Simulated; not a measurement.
Timings for BSbO4: PBE and r²SCAN

The system is a crystal of composition BSbO4. A relaxation of cell and atoms at the r²SCAN level (6 atoms, 6×6×6 k mesh) took 1.8 min, on 1 thread of an Arm Neoverse V1. Every run below took under five minutes.

Starting cell: 6 atoms, space group I-4, edges of 4.775 Å, angles of 122.4°, 122.4° and 85.9°, 12.33 Å³ per atom. Relaxation of cell and atoms, run with an electronic-structure code. Settings: plane waves to 500 eV with PAW; a 6×6×6 k mesh; no spin polarisation. r²SCAN took 1.8 min on 1 thread of an Arm Neoverse V1. Result: relaxed volume 13.18 Å³/atom, gap 3.46 eV.

Starting cell: 6 atoms, space group I-4, edges of 4.785 Å, angles of 122.2°, 122.2° and 86.2°, 12.45 Å³ per atom. Relaxation of cell and atoms, run with an electronic-structure code. Settings: plane waves to 420 eV with PAW; a 6×6×6 k mesh; no spin polarisation. PBE took 2.3 min on 1 thread of an Arm Neoverse N1. Result: relaxed volume 13.80 Å³/atom, gap 2.70 eV.

The r²SCAN run was launched with:
    dft run input.yaml --threads 1 --pin off --max-ram 2560MiB --backend cpu --events-out ev --progress --plain --runs-dir out

Each time is the wall time of a single run on a shared host, where other jobs can slow it. The times of the program are those of a development build of December 2026. Gaps are read on the k mesh, which can miss the band edges. The results hold for the settings shown, and need not be converged.
